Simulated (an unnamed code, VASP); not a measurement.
# The cost of calculations on Ge

The system is a periodic cell of composition Ge. A run at the HSE06 level (1 atom, 6×6×6 k mesh) needed 2.1 min in the unnamed code, on 2 threads of an Intel Xeon Platinum 8175M (Skylake).

Cell: 1 atom, edges of 2.981, 2.963 and 2.914 Å, angles of 61.2°, 60.3° and 60.5°, 18.47 Å³ per atom. Single points with forces and stress, computed with the unnamed code. Settings: no spin polarisation.

| Method | Basis | k mesh | Gap (eV) | Pressure (GPa) | Wall time | Hardware | Notes |
| --- | --- | --- | --- | --- | --- | --- | --- |
| PBE | PAW, 420 eV | 11×11×11 | none | 4.3 | 5.2 s | 1 thread, Intel Xeon at 2.3 GHz |  |
| r²SCAN | PAW, 500 eV | 6×6×6 | none | 4.6 | 5.3 s | 2 threads, Arm Neoverse V1 | also DOS and fields on a grid |
| HF | PAW, 420 eV | 6×6×6 | none | 14.6 | 2.3 min | 1 × NVIDIA H100 + 2 threads, AMD EPYC 7R13 (Zen 3) |  |
| HSE06 | PAW, 420 eV | 6×6×6 | none | 4.1 | 2.1 min | 2 threads, Intel Xeon Platinum 8175M (Skylake) | also bands on a path and fields on a grid |
| r²SCAN50 | PAW, 500 eV | 6×6×6 | none | 2.7 | 22 s | 1 × NVIDIA H100 + 2 threads, AMD EPYC 7R13 (Zen 3) |  |
| r²SCANh | PAW, 500 eV | 6×6×6 | none | 4.2 | 36 s | 1 × NVIDIA H100 + 2 threads, AMD EPYC 7R13 (Zen 3) |  |

No ratio to PBE is drawn for the higher levels, since the runs differ in hardware and settings.

The cell is the same as above. Single points, computed with VASP 6.6.1. Settings: plane waves to 520 eV with PAW (Ge_d); a 6×6×6 k mesh; no spin polarisation. Each one ran with 1 MPI rank on an Intel Xeon Platinum 8488C (Sapphire Rapids).

| Method | Gap (eV) | Pressure (GPa) |
| --- | --- | --- |
| PBEsol | none | 2.3 |
| r²SCAN | none | 4.4 |
| r²SCAN0 | none | 3.0 |

The starting cell is the same as above. Relaxations of cell and atoms, computed with the unnamed code. Settings: plane waves to 420 eV with PAW; no spin polarisation.

| Method | k mesh | Relaxed volume (Å³/atom) | Gap (eV) | Wall time | Hardware | Notes |
| --- | --- | --- | --- | --- | --- | --- |
| BLYP | 11×11×11 | 21.75 | none | 44 s | 2 threads, Arm Neoverse V1 | also fields on a grid |
| HSE06 | 6×6×6 | 19.30 | none | 7.6 min | 2 threads, Intel Xeon Platinum 8175M (Skylake) |  |

No ratio is drawn from the two times, since the runs differ in hardware and settings.

Starting cell: 1 atom, space group Fm-3m, edges of 2.392 Å, angles of 60°, 9.67 Å³ per atom. Relaxation of cell and atoms, computed with the unnamed code. Settings: plane waves to 500 eV with PAW; a 10×10×10 k mesh; no spin polarisation. r²SCAN took 15 s on 1 thread of a virtual AMD Turin (Zen 5). Result: relaxed volume 18.88 Å³/atom, no gap.

The HSE06 (single point) run was launched with `dft run input.yaml --threads 2 --pin off --max-ram 5632MiB --backend cpu --events-out ev --progress --plain --runs-dir out`.

Times are wall-clock times, each measured once on a host shared with other jobs, which makes it rough. Other jobs may have used the GPU too. The times of the unnamed code are those of a development build of December 2026. Results belong to these settings; their convergence is not shown here.
